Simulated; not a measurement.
# Se2: results and run times by method

Se2 has 2 atoms, and is taken here as neutral and with spin multiplicity 3, which need not be its ground state. A run at the CCSD/aug-cc-pVDZ level (72 basis functions) took 1.9 s, on 1 thread of an Intel Xeon Platinum 8581C (Emerald Rapids). Every run below took under a minute.

Neighbour distances: Se–Se 2.27 Å. Single points, computed with an electronic-structure code. Settings: aug-cc-pVDZ (72 functions). Each one ran with 1 thread of an Intel Xeon Platinum 8581C (Emerald Rapids).

| Method | Energy (hartree) | Correlation energy (hartree) | Wall time | Notes |
| --- | --- | --- | --- | --- |
| LDA | −4796.21474 | – | 0.75 s | unrestricted |
| PBE | −4802.34596 | – | 1.1 s | unrestricted |
| r²SCAN | −4803.03561 | – | 2.7 s | unrestricted; also forces |
| HF | −4799.64199 | – | 5.5 s | unrestricted |
| B3LYP | −4803.12990 | – | 2.2 s | unrestricted |
| PBE0 | −4802.48915 | – | 2.9 s | unrestricted; also forces |
| ωB97M-V | −4802.78414 | – | 8.5 s | unrestricted; also forces |
| B2PLYP | −4802.21347 | – | 3.4 s | 28 frozen orbitals; unrestricted |
| MP2 | −4799.85154 | −0.21857 | 10 s | 28 frozen orbitals; restricted open-shell; also forces |
| RPA@PBE | −4799.98828 | −0.37753 | 1.9 s | 28 frozen orbitals; unrestricted |
| CCSD | −4799.88364 | −0.24350 | 1.9 s | 28 frozen orbitals; unrestricted; no search from other starts |

No ratio to PBE is drawn for the higher levels, because of different settings or searches for a lower state.

The CCSD run was launched with `dft run in.yaml --threads 1 --pin off --events-out ev --progress --plain --max-ram 2393MiB`.

Each time is the wall time of a single run on a shared host, where other jobs can slow it. The times of the program are those of a development build of December 2026. Unless noted, its times include a search for a lower state from other starts. Results belong to these settings; their convergence is not shown here.
